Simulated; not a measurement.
# Si2PH6: results and run times by method

Si2PH6 (SMILES [SiH2]=[PH+][SiH3]) has 9 atoms, and is taken here with a charge of +1 and with spin multiplicity 1. A run at the CCSD(T)/def2-TZVP level (147 basis functions) needed 32 s, on 1 thread of an Intel Xeon at 2.5 GHz (Skylake/Cascade Lake). Every run below took under a minute.

Neighbour distances: Si–P 2.12 to 2.32 Å, P–H 1.42 Å, Si–H 1.48 Å. Single points, computed with an electronic-structure code. Each run used 1 thread of an Intel Xeon at 2.5 GHz (Skylake/Cascade Lake).

| Method | Basis | Energy (hartree) | Correlation energy (hartree) | HOMO–LUMO gap (eV) | Wall time | Notes |
| --- | --- | --- | --- | --- | --- | --- |
| PBE0 | def2-TZVPD (183 functions) | −923.29120 | – | 4.60 | 14 s | also forces |
| CCSD(T) | def2-TZVP (147 functions) | −922.29116 | −0.43952 | – | 32 s | 15 frozen orbitals |

No ratio is drawn from the two times, since the runs differ in settings.

Another geometry was used too. Neighbour distances: Si–P 2.16 to 2.34 Å, P–H 1.40 Å, Si–H 1.46 Å. Single point, run with an electronic-structure code. Settings: def2-SVP (84 functions); no search from other starts. r²SCAN-D4 took 3.9 s on 1 thread of an Intel Xeon at 2.5 GHz (Skylake/Cascade Lake). Result: energy −923.26176 hartree, HOMO–LUMO gap 3.14 eV.

The CCSD(T)/def2-TZVP run was launched with `dft run input.yaml --threads 1 --pin off --max-ram 2610MiB --events-out events.jsonl --progress --plain --runs-dir runs`.

Times are wall-clock times, each measured once on a shared host, where other jobs can slow it. The times of the program are those of a development build of December 2026. Unless noted, its times include a search for a lower state from other starts. Results belong to these settings; their convergence is not shown here.
